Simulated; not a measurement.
# What PBE and CCSD(T) cost for Li3F2

Li3F2 has 5 atoms, and is taken here with a charge of +1 and with spin multiplicity 1. A run at the CCSD(T)/def2-TZVPP level (119 basis functions) finished in 5.0 s, on 4 threads of an Arm Neoverse V2, building on an earlier run. Every run below took under ten seconds.

Neighbour distances: Li–F 1.67 to 1.93 Å, Li–Li 2.44 Å. Single points, computed with an electronic-structure code. Settings: no search from other starts; started from an earlier run. Hardware for each run: 4 threads of an Arm Neoverse V2.

| Method | Basis | Energy (hartree) | Correlation energy (hartree) | HOMO–LUMO gap (eV) | Wall time | Notes |
| --- | --- | --- | --- | --- | --- | --- |
| PBE-D4 | def2-TZVP (104 functions) | −222.12940 | – | 5.34 | 0.60 s | also forces |
| r²SCAN-D4 | def2-TZVP (104 functions) | −222.29562 | – | 6.61 | 1.1 s |  |
| HSE06-D4 | def2-TZVP (104 functions) | −222.12966 | – | 7.16 | 0.65 s |  |
| PBE0-D4 | def2-TZVP (104 functions) | −222.14066 | – | 7.86 | 0.55 s |  |
| ωB97X-V | def2-TZVP (104 functions) | −222.30752 | – | 11.72 | 1.6 s |  |
| CCSD(T) | def2-TZVPP (119 functions) | −222.05245 | −0.66326 | – | 5.0 s | 2 frozen orbitals |

No ratio to PBE-D4/def2-TZVP is drawn for the higher levels, since the runs differ in settings.

The CCSD(T)/def2-TZVPP run was launched with `dft run in.yaml --threads 4 --pin off --events-out ev --progress --plain --max-ram 3916MiB`.

Each time is the wall time of a single run on a host shared with other jobs, which makes it rough. The times of the program are those of a development build of December 2026. Results belong to these settings; their convergence is not shown here.
